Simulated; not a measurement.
# The cost of calculations on GaBSi2H4

GaBSi2H4 has 8 atoms, and is taken here as neutral and with spin multiplicity 1. A run at the r²SCAN-D4/def2-SVP level (102 basis functions) finished in 1.8 s, on 1 thread of an Intel Xeon 6975P-C (Granite Rapids).

Neighbour distances include: Ga–Si 2.43 to 2.53 Å, Si–Si 2.73 Å, B–Si 1.90 to 1.91 Å, Ga–H 1.59 Å. Single points, computed with an electronic-structure code. Each one ran with 1 thread of an Intel Xeon 6975P-C (Granite Rapids).
- r²SCAN-D4 (def2-SVP, 102 functions; no search from other starts): 1.8 s; energy −2530.45263 hartree, HOMO–LUMO gap 1.35 eV
- HF (STO-3G, 45 functions): 0.71 s; energy −2498.61748 hartree

No ratio is drawn from the two times, since the runs differ in settings.

The r²SCAN-D4/def2-SVP run was launched with `dft run input.yaml --threads 1 --pin off --max-ram 2610MiB --events-out events.jsonl --progress --plain --runs-dir runs`.

Each time is the wall time of a single run on a host shared with other jobs, which makes it rough. The times of the program are those of a development build of December 2026. Unless noted, its times include a search for a lower state from other starts. The results hold for the settings shown, and need not be converged.
